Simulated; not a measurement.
# What PBE and RPA@PBE cost for GeHCl

GeHCl has 3 atoms, and is taken here as neutral and with spin multiplicity 5, which need not be its ground state. A run at the RPA@PBE/cc-pVTZ level (91 basis functions) needed 15 s, on 1 thread of an AMD EPYC 7R13 (Zen 3).

Neighbour distances: Ge–Cl 2.15 Å, Ge–H 1.56 Å. Single points, computed with an electronic-structure code. Settings: unrestricted.

| Method | Basis | Energy (hartree) | Correlation energy (hartree) | Wall time | Hardware | Notes |
| --- | --- | --- | --- | --- | --- | --- |
| PBE | cc-pVDZ (50 functions) | −2536.96370 | – | 3.0 s | 1 thread, AMD EPYC 7R13 (Zen 3) |  |
| r²SCAN | cc-pVDZ (50 functions) | −2537.42807 | – | 8.0 s | 1 thread, AMD EPYC 7R13 (Zen 3) |  |
| HF | cc-pVDZ (50 functions) | −2535.15278 | – | 2.4 s | 1 thread, AMD EPYC 7R13 (Zen 3) |  |
| B3LYP | cc-pVDZ (50 functions) | −2537.52218 | – | 2.9 s | 1 thread, AMD EPYC 7R13 (Zen 3) |  |
| PBE0 | cc-pVDZ (50 functions) | −2537.05415 | – | 3.1 s | 1 thread, AMD EPYC 7R13 (Zen 3) |  |
| ωB97M-V | cc-pVDZ (50 functions) | −2537.31586 | – | 13 s | 1 thread, AMD EPYC 7R13 (Zen 3) |  |
| B2PLYP | cc-pVDZ (50 functions) | −2536.89416 | – | 5.0 s | 1 thread, AMD EPYC 7R13 (Zen 3) | 19 frozen orbitals |
| B2PLYP | def2-QZVPP (189 functions) | −2537.02732 | – | 6.0 s | 1 × NVIDIA H100 + 2 threads, AMD EPYC 7R13 (Zen 3) | 19 frozen orbitals |
| RPA@PBE | cc-pVDZ (50 functions) | −2535.46088 | −0.34962 | 6.0 s | 1 thread, AMD EPYC 7R13 (Zen 3) | 19 frozen orbitals |
| RPA@PBE | cc-pVTZ (91 functions) | −2535.67452 | −0.47819 | 15 s | 1 thread, AMD EPYC 7R13 (Zen 3) | 19 frozen orbitals |

No ratio to PBE/cc-pVDZ is drawn for the higher levels, because of different hardware or settings or searches for a lower state.

The RPA@PBE/cc-pVTZ run was launched with `dft run in.yaml --threads 1 --pin off --events-out ev --progress --plain --max-ram 4096MiB --backend cpu`.

Times are wall-clock times, each measured once on a host shared with other jobs, which makes it rough. Other jobs may have used the GPU too. The times of the program are those of a development build of December 2026. Unless noted, its times include a search for a lower state from other starts. The results hold for the settings shown, and need not be converged.
